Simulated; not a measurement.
Si2H4OClF2 at 2 levels of theory: results, times and hardware

Si2H4OClF2 (SMILES F.F[SiH]=[O+][SiH2]Cl) has 10 atoms, and is taken here with a charge of +1 and with spin multiplicity 1. A run at the r²SCAN-D4/def2-SVP level (116 basis functions) needed 2.7 s, on 2 threads of an Arm Neoverse V1. Every run below took under ten seconds.

Neighbour distances include: Si–Cl 1.96 Å, Si–F 1.57 Å, Si–O 1.54 to 1.76 Å, Si–H 1.42 to 1.45 Å. No bond of normal length joins Si2H3OClF and HF, which come within 2.35 Å. Single points, computed with an electronic-structure code. Hardware for each run: 2 threads of an Arm Neoverse V1.

Method     Basis                     Energy (hartree)  HOMO–LUMO gap (eV)  Wall time  Notes
r²SCAN-D4  def2-SVP (116 functions)  −1315.63958       5.34                2.7 s      no search from other starts
HF         STO-3G (46 functions)     −1297.92711       –                   0.24 s

No cost ratio is given, since the runs differ in settings.

The r²SCAN-D4/def2-SVP run was launched with:
    dft run input.yaml --threads 2 --pin off --max-ram 4350MiB --events-out events.jsonl --progress --plain --runs-dir runs

Times are wall-clock times, each measured once on a host shared with other jobs, which makes it rough. The program was a development build of December 2026, and later builds may differ in speed. Unless noted, its times include a search for a lower state from other starts. The results hold for the settings shown, and need not be converged.
